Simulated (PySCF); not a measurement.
# Timings for C7H14Si: BP86 and PBE0

C7H14Si (SMILES [SiH3]C=C1CCCCC1) has 22 atoms, and is taken here as neutral and with spin multiplicity 1. A run at the PBE0/def2-SVPD level (276 basis functions) needed 74 s in PySCF, on 1 thread of an Intel Xeon at 2.5 GHz.

Neighbour distances: Si–C 1.87 Å, C–C 1.35 to 1.53 Å, Si–H 1.50 Å, C–H 1.10 to 1.11 Å. Single points, computed with PySCF 2.14.0 (with in-house routines). Settings: density fitting; continuum solvent, chloroform. Hardware for each run: 1 thread of an Intel Xeon at 2.5 GHz.

| Method | Basis | Energy (hartree) | HOMO–LUMO gap (eV) | Dipole (D) | Wall time |
| --- | --- | --- | --- | --- | --- |
| BP86 | pcseg-1 (186 functions) | −564.60994 | 4.78 | 2.15 | 35 s |
| PBE0 | def2-SVPD (276 functions) | −563.92622 | 6.73 | 2.23 | 74 s |

No cost ratio is given, since the runs differ in settings.

Each time is the wall time of a single run on a shared host, where other jobs can slow it. Results belong to these settings; their convergence is not shown here.
